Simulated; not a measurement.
# CH4BOS at 6 levels of theory: results, times and hardware

CH4BOS has 8 atoms, and is taken here with a charge of +1 and with spin multiplicity 1. A run at the CCSD(T)/def2-TZVPP level (191 basis functions) finished in 63 s, on 2 threads of an Arm Neoverse V1.

Neighbour distances include: B–S 1.62 Å, C–O 1.23 Å, O–H 1.05 Å, C–H 1.09 Å. No bond of normal length joins CH3O and BHS, which come within 1.93 Å. Single points, run with an electronic-structure code. Settings: def2-TZVPP (191 functions). Each one ran with 2 threads of an Arm Neoverse V1.
- PBE-D4: 2.1 s; energy −538.18969 hartree
- r²SCAN-D4: 5.5 s; energy −538.42363 hartree
- B3LYP-D4: 3.3 s; energy −538.56464 hartree
- PBE0-D4: 3.1 s; energy −538.22662 hartree, HOMO–LUMO gap 4.65 eV
- ωB97M-V: 10 s; energy −538.45299 hartree
- CCSD(T) (8 frozen orbitals): 63 s; energy −537.77696 hartree, correlation energy −0.71641 hartree

On like hardware and at like settings, r²SCAN-D4 took about 2.7 times as long as PBE-D4, ωB97M-V about 4.9 times and CCSD(T) about 31 times.

The CCSD(T) run was launched with `dft run in.yaml --threads 2 --pin off --events-out ev --progress --plain --max-ram 4352MiB`.

Times are wall-clock times, each measured once on a host shared with other jobs, which makes it rough. The program was a development build of December 2026, and later builds may differ in speed. Unless noted, its times include a search for a lower state from other starts. Results belong to these settings; their convergence is not shown here.
